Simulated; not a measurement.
# Cd8Te5Se3 at 2 levels of theory: results, times and hardware

The system is a crystal of composition Cd8Te5Se3. A run at the r²SCAN level (16 atoms, 6×6×6 k mesh) took 92 s, on 4 threads of an AMD EPYC 9R14 (Zen 4). Every run below took under five minutes.

Cell: 16 atoms, space group R3m, edges of 8.962, 8.962 and 8.964 Å, angles of 60°, 31.82 Å³ per atom. Single points with forces, stress and bands on a path, run with an electronic-structure code. Settings: a 6×6×6 k mesh; no spin polarisation. Each run used 4 threads of an AMD EPYC 9R14 (Zen 4).

| Method | Basis | Gap (eV) | Pressure (GPa) | Largest force (eV/Å) | Wall time | Notes |
| --- | --- | --- | --- | --- | --- | --- |
| PBEsol | PAW, 420 eV | 0.25 | 0.0 | 0.003 | 2.3 min |  |
| r²SCAN | PAW, 500 eV | 0.81 | 1.4 | 0.023 | 92 s | also fields on a grid |

No cost ratio is given, since the runs differ in settings.

The r²SCAN run was launched with `dft run input.yaml --threads 4 --pin off --max-ram 10240MiB --backend cpu --events-out ev --progress --plain --runs-dir out`.

Each time is the wall time of a single run on a shared host, where other jobs can slow it. The times of the program are those of a development build of December 2026. Gaps are read on the k mesh, which can miss the band edges. Results belong to these settings; their convergence is not shown here.
